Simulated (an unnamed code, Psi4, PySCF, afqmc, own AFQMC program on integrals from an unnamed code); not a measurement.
# How long does full CI take for BN?

BN has 2 atoms, and is taken here with a charge of +1 and with spin multiplicity 2. A run at the full CI/cc-pVDZ level (28 basis functions) took 7.2 min in the unnamed code, on 1 thread of an Arm Neoverse V1.

Neighbour distances: B–N 1.44 Å. The geometry need not be a minimum. Single points, run with the unnamed code.

| Method | Basis | Energy (hartree) | Correlation energy (hartree) | Wall time | Hardware | Notes |
| --- | --- | --- | --- | --- | --- | --- |
| PBE | cc-pVTZ (60 functions) | −78.90324 | – | 7.5 s | 1 thread, Arm Neoverse N1 | unrestricted |
| r²SCAN | cc-pVTZ (60 functions) | −78.96854 | – | 14 s | 1 thread, Arm Neoverse N1 | unrestricted |
| HF | cc-pVTZ (60 functions) | −78.65636 | – | 1.7 s | 1 thread, Arm Neoverse N1 | unrestricted |
| B3LYP | cc-pVTZ (60 functions) | −79.01419 | – | 6.0 s | 1 thread, Arm Neoverse N1 | unrestricted |
| PBE0 | cc-pVTZ (60 functions) | −78.91253 | – | 5.5 s | 1 thread, Arm Neoverse N1 | unrestricted |
| ωB97M-V | cc-pVTZ (60 functions) | −78.98740 | – | 18 s | 1 thread, Arm Neoverse N1 | unrestricted |
| PBE-QIDH | cc-pVTZ (60 functions) | −78.89406 | – | 6.0 s | 1 thread, Arm Neoverse N1 | 2 frozen orbitals; unrestricted |
| MP2 | def2-SVP (28 functions) | −78.71482 | −0.11917 | 0.76 s | 1 thread, AMD EPYC 7B13 (Zen 3) | 2 frozen orbitals; unrestricted; scalar-relativistic |
| RPA@PBE | cc-pVTZ (60 functions) | −78.96626 | −0.33156 | 11 s | 1 thread, Arm Neoverse N1 | 2 frozen orbitals; unrestricted |
| MRCISD+Q(3,3) | cc-pVDZ (28 functions) | −78.77958 | – | 0.94 s | 1 thread, Arm Neoverse V1 | frozen core; restricted open-shell |
| CCSDT(Q) | 6-31G (18 functions) | −78.69351 | −0.21506 | 3.4 s | 1 thread, Arm Neoverse V1 | 2 frozen orbitals; restricted open-shell |
| CCSDTQ | 6-31G (18 functions) | −78.69437 | −0.21593 | 20 s | 1 thread, Arm Neoverse V1 | 2 frozen orbitals; restricted open-shell |
| full CI | 6-31G (18 functions) | −78.69428 | – | 82 s | 1 × NVIDIA H100 + 1 thread, AMD EPYC 7R13 (Zen 3) | 2 frozen orbitals; restricted open-shell |
| full CI | cc-pVDZ (28 functions) | −78.78128 | – | 7.2 min | 1 thread, Arm Neoverse V1 | 2 frozen orbitals; restricted open-shell |

No ratio to PBE/cc-pVTZ is drawn for the higher levels, because of different hardware or settings or searches for a lower state. ⟨S²⟩ of the unrestricted determinant reaches 1.76, against 0.75 for a pure spin state. The T1 diagnostic reaches 0.078, so coupled cluster is less dependable here than usual.

Another geometry was used too. Neighbour distances: B–N 1.27 Å. Single points, computed with PySCF 2.14.0. Settings: unrestricted.

| Method | Basis | Energy (hartree) | Correlation energy (hartree) | Hardware | Notes |
| --- | --- | --- | --- | --- | --- |
| PBE | cc-pVTZ (60 functions) | −78.88391 | – | 1 thread, Arm Neoverse V1 |  |
| r²SCAN | cc-pVTZ (60 functions) | −78.93424 | – | 1 thread, Arm Neoverse V1 |  |
| B3LYP | cc-pVTZ (60 functions) | −78.98290 | – | 1 thread, Arm Neoverse V1 |  |
| B2PLYP | cc-pVTZ (60 functions) | −78.92361 | – | 1 thread, Arm Neoverse V1 | 2 frozen orbitals |
| MP2 | STO-3G (10 functions) | −77.66070 | −0.11750 | 1 thread, Intel Xeon Platinum 8375C (Ice Lake) | 2 frozen orbitals |
| CCSD(T) | cc-pVTZ (60 functions) | −78.82537 | −0.27694 | 1 thread, Arm Neoverse V1 | 2 frozen orbitals |

The T1 diagnostic reaches 0.099, so coupled cluster is less dependable here than usual.

Neighbour distances: B–N 1.44 Å. The geometry need not be a minimum. Single points, computed with afqmc (an in-house AFQMC program). Settings: 6-31G (18 functions); restricted open-shell; 7 correlated electrons; integrals made beforehand.

| Method | Energy (hartree) | Hardware | Notes |
| --- | --- | --- | --- |
| AFQMC/CISD | −78.68822 | 1 thread, Arm Neoverse V1 | phaseless, with the CISD trial state; statistical error 0.71 millihartree |
| AFQMC/HF | −78.67024 | 1 × NVIDIA H100 + 2 threads, AMD EPYC 7R13 (Zen 3) | phaseless, with the HF trial state; statistical error 1.34 millihartree |

Another geometry was used too. Neighbour distances: B–N 1.32 Å. Single points, computed with Psi4 1.11. Settings: cc-pVTZ (60 functions); unrestricted. Each one ran with 1 thread of an Intel Xeon at 2.5 GHz (Skylake/Cascade Lake).

| Method | Energy (hartree) | Correlation energy (hartree) | Notes |
| --- | --- | --- | --- |
| PBE | −78.88919 | – | also forces |
| r²SCAN | −78.93877 | – | also forces |
| HF | −78.54860 | – | also forces |
| PBE0 | −78.87915 | – | also forces |
| B2PLYP | −78.92941 | – | 2 frozen orbitals; density fitting for correlation |
| MP2 | −78.79032 | −0.24171 | 2 frozen orbitals |
| MP3 | −78.79229 | −0.24368 | 2 frozen orbitals |

The full CI/cc-pVDZ run was launched with `dft run in.yaml --threads 1 --pin off --events-out ev --progress --plain --max-ram 2393MiB`.

Times are wall-clock times, each measured once on a host shared with other jobs, which makes it rough. Other jobs may have used the GPU too. The times of the unnamed code are those of a development build of December 2026. Unless noted, its times include a search for a lower state from other starts. The results hold for the settings shown, and need not be converged.
